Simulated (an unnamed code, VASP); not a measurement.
# How long does r²SCAN take for Hf2CuSb3?

The system is a crystal of composition Hf2CuSb3. A relaxation of cell and atoms at the r²SCAN+rVV10 level (6 atoms, 8×8×8 k mesh) finished in 2.2 min in the unnamed code, on 2 threads of an AMD EPYC 9R45 (Zen 5).

Starting cell: 6 atoms, space group Immm, edges of 9.377 Å, angles of 161.1°, 149.6° and 36°, 22.49 Å³ per atom. Relaxation of cell and atoms, run with the unnamed code. Settings: plane waves to 500 eV with PAW; an 8×8×8 k mesh; no spin polarisation. r²SCAN+rVV10 took 2.2 min on 2 threads of an AMD EPYC 9R45 (Zen 5). Result: relaxed volume 22.89 Å³/atom, no gap.

Starting cell: 6 atoms, space group Immm, edges of 6.985 Å, angles of 146.9°, 134.6° and 57.3°, 21.92 Å³ per atom. Relaxation of cell and atoms, computed with VASP 6.6.1. Settings: plane waves to 600 eV with PAW (Cu, Hf_pv, Sb); a 6×6×6 k mesh; no spin polarisation; PBEsol, with 1 MPI rank on an AMD EPYC (Zen 5). Result: relaxed volume 22.65 Å³/atom, no gap.

The r²SCAN+rVV10 run was launched with `dft run input.yaml --threads 2 --pin off --max-ram 2211MiB --backend cpu --events-out ev --progress --plain --runs-dir out`.

Each time is the wall time of a single run on a shared host, where other jobs can slow it. The unnamed code was a development build of December 2026, and later builds may differ in speed. Results belong to these settings; their convergence is not shown here.
